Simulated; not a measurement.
# Timings for C6H18Mo2: PBE and PBE0

C6H18Mo2 has 26 atoms, and is taken here with a charge of −1 and with spin multiplicity 2. A run at the PBE0-D4/def2-TZVP level (374 basis functions) needed 3.5 min, on 4 threads of an Arm Neoverse V1. Every run below took under five minutes.

Neighbour distances: Mo–Mo 2.21 Å, Mo–C 2.10 Å, C–H 1.10 to 1.11 Å. Single points, computed with an electronic-structure code. Settings: def2-TZVP (374 functions); unrestricted; no search from other starts; core potential. Hardware for each run: 4 threads of an Arm Neoverse V1.
- PBE-D4 (started from an earlier run): 1.8 min; energy −375.71478 hartree
- PBE0-D4: 3.5 min; energy −375.64193 hartree

No cost ratio is given, since the runs differ in settings. The highest filled level lies above zero in at least one run, where the extra charge is then held only by the finite basis.

The PBE0-D4 run was launched with `dft run in.yaml --threads 4 --pin off --events-out ev --progress --plain --max-ram 6963MiB`.

Each time is the wall time of a single run on a host shared with other jobs, which makes it rough. The program was a development build of December 2026, and later builds may differ in speed. The results hold for the settings shown, and need not be converged.
